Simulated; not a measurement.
# C2H6Al2 at 2 levels of theory: results, times and hardware

C2H6Al2 has 10 atoms, and is taken here as neutral and with spin multiplicity 3, which need not be its ground state. A run at the PBE0/def2-TZVPD level (214 basis functions) finished in 2.6 min, on 1 thread of an AMD EPYC (Zen 3).

Neighbour distances: Al–Al 2.66 Å, Al–C 1.98 Å, Al–H 1.59 Å, C–H 1.09 to 1.11 Å. Single point, computed with an electronic-structure code. Settings: def2-TZVPD (214 functions); unrestricted. PBE0 took 2.6 min on 1 thread of an AMD EPYC (Zen 3). Result: energy −564.23773 hartree.

Another geometry was used too. Neighbour distances: Al–Al 2.64 Å, Al–C 2.03 Å, Al–H 1.55 Å, C–H 1.10 Å. Single point, computed with an electronic-structure code. Settings: def2-SVP (94 functions); unrestricted; no search from other starts. r²SCAN-D4 took 14 s on 1 thread of an AMD EPYC (Zen 3). Result: energy −564.22307 hartree.

The PBE0/def2-TZVPD run was launched with `dft run input.yaml --threads 1 --pin off --max-ram 2610MiB --events-out events.jsonl --progress --plain --runs-dir runs`.

Each time is the wall time of a single run on a shared host, where other jobs can slow it. The program was a development build of December 2026, and later builds may differ in speed. Unless noted, its times include a search for a lower state from other starts. Results belong to these settings; their convergence is not shown here.
